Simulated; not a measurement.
# SiNH7O: results and run times by method

SiNH7O has 10 atoms, and is taken here as neutral and with spin multiplicity 1. A run at the CCSD(T)/def2-TZVPP level (202 basis functions) finished in 59 s, on 2 threads of an Arm Neoverse V2. Every run below took under a minute.

Neighbour distances: Si–N 1.73 Å, Si–H 1.49 Å, O–H 0.96 Å, N–H 1.01 Å. No bond of normal length joins SiNH5 and H2O, which come within 2.73 Å. Single points, computed with an electronic-structure code. Hardware for each run: 2 threads of an Arm Neoverse V2.

| Method | Basis | Energy (hartree) | Correlation energy (hartree) | HOMO–LUMO gap (eV) | Wall time | Notes |
| --- | --- | --- | --- | --- | --- | --- |
| BLYP-D4 | def2-TZVPP (202 functions) | −423.73131 | – | – | 1.9 s |  |
| PBE-D4 | def2-TZVPP (202 functions) | −423.45880 | – | – | 1.8 s |  |
| B97M-V | def2-TZVPP (202 functions) | −423.65671 | – | – | 7.0 s |  |
| r²SCAN-D4 | def2-TZVPP (202 functions) | −423.66736 | – | – | 3.3 s |  |
| B3LYP-D4 | def2-TZVPP (202 functions) | −423.80649 | – | – | 2.6 s |  |
| PBE0-D4 | def2-TZVPP (202 functions) | −423.49612 | – | 7.65 | 2.5 s |  |
| ωB97M-V | def2-TZVPP (202 functions) | −423.68184 | – | – | 7.0 s |  |
| PBE-QIDH | def2-TZVPP (202 functions) | −423.39466 | – | – | 4.5 s | 7 frozen orbitals |
| MP2 | def2-QZVPP (394 functions) | −423.09256 | −0.66352 | – | 17 s | 7 frozen orbitals |
| RPA@PBE | def2-TZVPP (202 functions) | −423.40870 | −1.03313 | – | 5.0 s | 7 frozen orbitals |
| CCSD(T) | def2-TZVPP (202 functions) | −423.08597 | −0.67330 | – | 59 s | 7 frozen orbitals |

With matching settings and hardware, PBE-QIDH/def2-TZVPP took about 2.5 times as long as PBE-D4/def2-TZVPP, RPA@PBE/def2-TZVPP about 2.9 times and CCSD(T)/def2-TZVPP about 33 times. No ratio to PBE-D4/def2-TZVPP is drawn for MP2/def2-QZVPP, since the runs differ in settings.

The CCSD(T)/def2-TZVPP run was launched with `dft run in.yaml --threads 2 --pin off --events-out ev --progress --plain --max-ram 4352MiB`.

Times are wall-clock times, each measured once on a host shared with other jobs, which makes it rough. The times of the program are those of a development build of December 2026. Unless noted, its times include a search for a lower state from other starts. The results hold for the settings shown, and need not be converged.
